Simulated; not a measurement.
# What LDA and r²SCAN cost for KCr4O8

The system is a crystal of composition KCr4O8. A run at the r²SCAN level (13 atoms, 11×11×11 k mesh) finished in 6.4 min, on 8 threads of an Intel Xeon at 2.5 GHz (Skylake/Cascade Lake). Every run below took under ten minutes.

Cell: 13 atoms, space group I4/m, edges of 7.193 Å, angles of 92.5°, 92.5° and 155.9°, 11.45 Å³ per atom. Single points with forces, stress, populations and field gradients, computed with an electronic-structure code. Settings: an 11×11×11 k mesh; spin-polarised. Each one ran with 8 threads of an Intel Xeon at 2.5 GHz (Skylake/Cascade Lake).

| Method | Basis | Gap (eV) | Pressure (GPa) | Largest force (eV/Å) | Net moment (μB) | Wall time | Notes |
| --- | --- | --- | --- | --- | --- | --- | --- |
| LDA+U | PAW (an earlier set), 420 eV | none | −14.8 | 0.813 | 9.00 | 7.2 min | U = 3.7 eV on Cr |
| PBEsol+U | PAW (an earlier set), 420 eV | none | −8.5 | 0.512 | 9.00 | 7.2 min | U = 3.7 eV on Cr |
| r²SCAN | PAW (an earlier set), 500 eV | none | −11.4 | 0.646 | 9.00 | 6.4 min | also fields on a grid |

No ratio to LDA+U is drawn for r²SCAN, since the runs differ in settings. The forces show that the atoms are well away from equilibrium.

The r²SCAN run was launched with `dft run input.yaml --threads 8 --pin off --max-ram 18432MiB --backend cpu --events-out ev --progress --plain --runs-dir out`.

Each time is the wall time of a single run on a shared host, where other jobs can slow it. The program was a development build of December 2026, and later builds may differ in speed. With spin, its times can include a search for a lower state. Some runs may not have reached the lowest state. Results belong to these settings; their convergence is not shown here.
